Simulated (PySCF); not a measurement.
# What KT2 and PBE0 cost for C2H8N2O2Si2

C2H8N2O2Si2 has 16 atoms, and is taken here as neutral and with spin multiplicity 1. An NMR calculation at the PBE0/pcSseg-1 level (190 basis functions) needed 37 s in PySCF, on 1 thread of an Arm Neoverse V2. Every run below took under a minute.

Neighbour distances include: Si–Si 2.53 Å, Si–O 1.73 Å, Si–N 1.73 to 1.75 Å, C–O 1.21 to 1.33 Å. NMR calculations, computed with PySCF 2.14.0 (with in-house routines). Settings: pcSseg-1 (190 functions); density fitting. Each run used 1 thread of an Arm Neoverse V2.

| Method | Mean C shielding (ppm) | Mean H shielding (ppm) | HOMO–LUMO gap (eV) | Wall time | Notes |
| --- | --- | --- | --- | --- | --- |
| KT2 | 88.5 | 28.03 | 4.89 | 36 s |  |
| PBE0 | 83.2 | 28.22 | 7.32 | 37 s | also field gradients and fields on a grid |

No cost ratio is given, since the runs differ in settings.

Times are wall-clock times, each measured once on a host shared with other jobs, which makes it rough. The results hold for the settings shown, and need not be converged.
